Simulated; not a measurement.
# What PBE and CCSDT(Q) cost for C2Si

C2Si has 3 atoms, and is taken here as neutral and with spin multiplicity 5, which need not be its ground state. A run at the CCSDT(Q)/cc-pVTZ level (94 basis functions) took 73 s, on one NVIDIA H100 GPU and 2 threads of an AMD EPYC 7R13 (Zen 3).

Neighbour distances: Si–C 1.73 to 1.77 Å. Single points, run with an electronic-structure code.

| Method | Basis | Energy (hartree) | Correlation energy (hartree) | Dipole (D) | Wall time | Hardware | Notes |
| --- | --- | --- | --- | --- | --- | --- | --- |
| BLYP | cc-pVDZ (46 functions) | −365.27181 | – | – | 8.5 s | 1 thread, Arm Neoverse V1 | unrestricted |
| PBE | cc-pVDZ (46 functions) | −365.04391 | – | – | 9.5 s | 1 thread, Arm Neoverse V1 | unrestricted |
| r²SCAN | cc-pVDZ (46 functions) | −365.23109 | – | 1.14 | 17 s | 1 thread, Arm Neoverse V1 | unrestricted; also forces |
| HF | cc-pVDZ (46 functions) | −364.37136 | – | – | 1.6 s | 1 thread, Arm Neoverse V1 | unrestricted |
| B3LYP | cc-pVDZ (46 functions) | −365.30291 | – | – | 4.9 s | 1 thread, Arm Neoverse V1 | unrestricted |
| r²SCAN0 | cc-pVDZ (46 functions) | −365.21792 | – | – | 17 s | 1 thread, Arm Neoverse V1 | unrestricted |
| ωB97M-V | cc-pVDZ (46 functions) | −365.23616 | – | 1.31 | 10 s | 1 thread, Arm Neoverse V1 | unrestricted; also forces |
| B2PLYP | cc-pVDZ (46 functions) | −365.07806 | – | – | 8.5 s | 1 thread, Arm Neoverse V1 | 7 frozen orbitals; unrestricted |
| MP2 | 6-31G (31 functions) | −364.40116 | −0.09412 | – | 0.57 s | 1 thread, Arm Neoverse V1 | 7 frozen orbitals; unrestricted; also forces |
| RPA@PBE | cc-pVDZ (46 functions) | −364.75163 | −0.46444 | – | 9.0 s | 1 thread, Arm Neoverse V1 | 7 frozen orbitals; unrestricted |
| FIC-NEVPT4(SD)(8,8) | 6-31G (31 functions) | −364.44898 | – | – | 5.5 s | 1 thread, Arm Neoverse V1 | frozen core; restricted open-shell |
| CCSD | cc-pVDZ (46 functions) | −364.60824 | −0.23688 | – | 11 s | 1 thread, Arm Neoverse V1 | 7 frozen orbitals; unrestricted |
| BCCD(T) | cc-pVDZ (46 functions) | −364.62243 | −0.25107 | – | 12 s | 1 thread, Arm Neoverse V1 | 7 frozen orbitals; unrestricted |
| CCSDT(Q) | cc-pVDZ (46 functions) | −364.62818 | −0.25681 | – | 51 s | 1 thread, Arm Neoverse V1 | 7 frozen orbitals; unrestricted |
| CCSDT(Q) | cc-pVTZ (94 functions) | −364.71239 | −0.31256 | – | 73 s | 1 × NVIDIA H100 + 2 threads, AMD EPYC 7R13 (Zen 3) | 7 frozen orbitals; unrestricted |

No ratio to PBE/cc-pVDZ is drawn for the higher levels, because of different hardware or settings or searches for a lower state. ⟨S²⟩ of the unrestricted determinant reaches 7.17, against 6.00 for a pure spin state. The T1 diagnostic reaches 0.099, so coupled cluster is less dependable here than usual.

The CCSDT(Q)/cc-pVTZ run was launched with `dft run in.yaml --threads 2 --pin off --events-out ev --progress --plain --max-ram 24576MiB --backend cuda --devices 0, --max-vram 18GiB`.

Times are wall-clock times, each measured once on a shared host, where other jobs can slow it. Other jobs may have used the GPU too. The program was a development build of December 2026, and later builds may differ in speed. Unless noted, its times include a search for a lower state from other starts. The results hold for the settings shown, and need not be converged.
